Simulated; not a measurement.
# What PBE and r²SCAN cost for Mo4Al3

The system is a crystal of composition Mo4Al3. A run at the r²SCAN level (7 atoms, 12×12×12 k mesh) needed 91 s, on 1 thread of an Intel Xeon at 2.7 GHz. Every run below took under five minutes.

Cell: 7 atoms, space group R-3m, edges of 6.799 Å, angles of 38.3°, 15.48 Å³ per atom. Single points with forces and stress, computed with an electronic-structure code. Settings: a 12×12×12 k mesh; no spin polarisation. Hardware for each run: 1 thread of an Intel Xeon at 2.7 GHz.

| Method | Basis | Gap (eV) | Pressure (GPa) | Largest force (eV/Å) | Wall time | Notes |
| --- | --- | --- | --- | --- | --- | --- |
| PBE | PAW, 420 eV | none | 0.0 | 0.004 | 4.1 min | also bands on a path, DOS, Bader charges, populations and fields on a grid |
| r²SCAN | PAW, 500 eV | none | −2.5 | 0.063 | 91 s |  |

No ratio is drawn from the two times, since the runs differ in settings.

The r²SCAN run was launched with `dft run input.yaml --threads 1 --pin off --max-ram 2560MiB --backend cpu --events-out ev --progress --plain --runs-dir out`.

Times are wall-clock times, each measured once on a shared host, where other jobs can slow it. The times of the program are those of a development build of December 2026. The results hold for the settings shown, and need not be converged.
